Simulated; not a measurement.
# Timings for CH5BrO2Sn: PBE, CCSD(T) and more

CH5BrO2Sn (SMILES C[O][SnH]([OH])[Br]) has 10 atoms, and is taken here as neutral and with spin multiplicity 1. A run at the CCSD(T)/def2-TZVPP level (261 basis functions) finished in 5.5 s, on one NVIDIA H100 GPU and 2 threads of an AMD EPYC 7R13 (Zen 3).

Neighbour distances include: Sn–Br 2.47 Å, Sn–O 1.94 to 1.95 Å, C–O 1.41 Å, Sn–H 1.69 Å. Single points, run with an electronic-structure code. Settings: core potential.

| Method | Basis | Energy (hartree) | Correlation energy (hartree) | HOMO–LUMO gap (eV) | Dipole (D) | Wall time | Hardware | Notes |
| --- | --- | --- | --- | --- | --- | --- | --- | --- |
| PBE-D4 | def2-TZVPP (261 functions) | −2979.57100 | – | 4.16 | 1.29 | 5.0 s | 2 threads, AMD EPYC 7R13 (Zen 3) | also forces |
| r²SCAN-D4 | def2-TZVPP (261 functions) | −2980.14058 | – | 4.75 | 1.36 | 8.5 s | 2 threads, AMD EPYC 7R13 (Zen 3) | also forces |
| B3LYP-D4 | def2-TZVPP (261 functions) | −2980.28643 | – | 6.11 | 1.38 | 12 s | 2 threads, AMD EPYC 7R13 (Zen 3) | also forces |
| PBE0-D4 | def2-TZVPP (261 functions) | −2979.67262 | – | 6.68 | – | 7.0 s | 2 threads, AMD EPYC 7R13 (Zen 3) |  |
| ωB97M-V | def2-TZVPP (261 functions) | −2979.90797 | – | 11.02 | 1.37 | 23 s | 2 threads, AMD EPYC 7R13 (Zen 3) | also forces |
| B2PLYP | def2-TZVPP (261 functions) | −2979.44326 | – | – | – | 14 s | 2 threads, AMD EPYC 7R13 (Zen 3) | 16 frozen orbitals |
| MP2 | def2-QZVPP (492 functions) | −2978.32294 | −1.83619 | – | – | 6.5 s | 1 × NVIDIA H100 + 2 threads, AMD EPYC 7R13 (Zen 3) | 16 frozen orbitals |
| CCSD(T) | def2-TZVPP (261 functions) | −2977.73668 | −1.31180 | – | – | 5.5 s | 1 × NVIDIA H100 + 2 threads, AMD EPYC 7R13 (Zen 3) | 16 frozen orbitals |

With matching settings and hardware, r²SCAN-D4/def2-TZVPP took about 1.7 times as long as PBE-D4/def2-TZVPP, and ωB97M-V/def2-TZVPP about 4.5 times. No ratio to PBE-D4/def2-TZVPP is drawn for some of the others, since the runs differ in hardware or settings.

Neighbour distances at the start include: Sn–Br 2.45 Å, Sn–O 1.93 to 1.98 Å, C–O 1.40 Å, Sn–H 1.71 Å. Geometry optimisation, computed with an electronic-structure code. Settings: def2-TZVP (221 functions); core potential. PBE0-D4 took 50 s on one NVIDIA H100 GPU and 2 threads of an AMD EPYC 7R13 (Zen 3). Result: energy −2979.66972 hartree, dipole 1.38 D.

The CCSD(T)/def2-TZVPP run was launched with `dft run in.yaml --threads 2 --pin off --events-out ev --progress --plain --max-ram 32768MiB --backend cuda --devices 0, --max-vram 18GiB`.

Times are wall-clock times, each measured once on a shared host, where other jobs can slow it. Other jobs may have used the GPU too. The times of the program are those of a development build of December 2026. Unless noted, its times include a search for a lower state from other starts. The results hold for the settings shown, and need not be converged.
